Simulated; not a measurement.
# The cost of calculations on BeZn16Si16P32

The system is a supercell of composition BeZn16Si16P32. A run at the HSE06 level (65 atoms, 1×1×1 shifted k mesh) finished in 17 s, on one NVIDIA GB200 GPU and 8 threads of an Arm Neoverse V2. Every run below took under a minute.

Cell: 65 atoms, edges of 10.705, 10.705 and 10.445 Å, angles of 90°, 18.41 Å³ per atom. Single points with forces, populations and analysis of states, run with an electronic-structure code. Settings: a 1×1×1 shifted k mesh; no spin polarisation; symmetry off. Each one ran with one NVIDIA GB200 GPU and 8 threads of an Arm Neoverse V2.

| Method | Basis | Gap (eV) | Largest force (eV/Å) | Wall time |
| --- | --- | --- | --- | --- |
| r²SCAN | PAW, 500 eV | 0.38 | 0.153 | 4.8 s |
| HSE06 | PAW, 420 eV | – | 0.345 | 17 s |

No ratio is drawn from the two times, since the runs differ in settings. At one k point in this cell, the results of HSE06 may be off.

The HSE06 run was launched with `dft run in.yaml --threads 8 --pin off --max-ram 118750MiB --runs-dir r --events-out ev --progress --plain --backend cuda --devices 0, --max-vram 170GiB`.

Times are wall-clock times, each measured once on a host shared with other jobs, which makes it rough. Other jobs may have used the GPU too. The program was a development build of December 2026, and later builds may differ in speed. Gaps lie between the cell's highest filled and lowest empty level on the k mesh. Results belong to these settings; their convergence is not shown here.
